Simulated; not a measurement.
# What PBE and PBE0 cost for VO2

VO2 has 3 atoms, and is taken here with a charge of +1 and with spin multiplicity 1. A run at the PBE0-D4/def2-TZVP level (107 basis functions) needed 0.60 s, on 4 threads of an Arm Neoverse V2.

Neighbour distances: V–O 1.60 Å. Single points, run with an electronic-structure code. Settings: def2-TZVP (107 functions). Each run used 4 threads of an Arm Neoverse V2.
- PBE-D4 (no search from other starts; started from an earlier run): 0.45 s; energy −1093.88032 hartree, HOMO–LUMO gap 2.10 eV
- r²SCAN-D4 (no search from other starts; started from an earlier run): 1.1 s; energy −1094.12729 hartree, HOMO–LUMO gap 2.46 eV
- PBE0-D4: 0.60 s; energy −1093.81719 hartree, HOMO–LUMO gap 4.69 eV

No ratio to PBE-D4 is drawn for r²SCAN-D4 or PBE0-D4, because of different settings or a start from an earlier run.

The PBE0-D4 run was launched with `dft run in.yaml --threads 4 --pin off --events-out ev --progress --plain --max-ram 3916MiB`.

Each time is the wall time of a single run on a host shared with other jobs, which makes it rough. The times of the program are those of a development build of December 2026. Unless noted, its times include a search for a lower state from other starts. The results hold for the settings shown, and need not be converged.
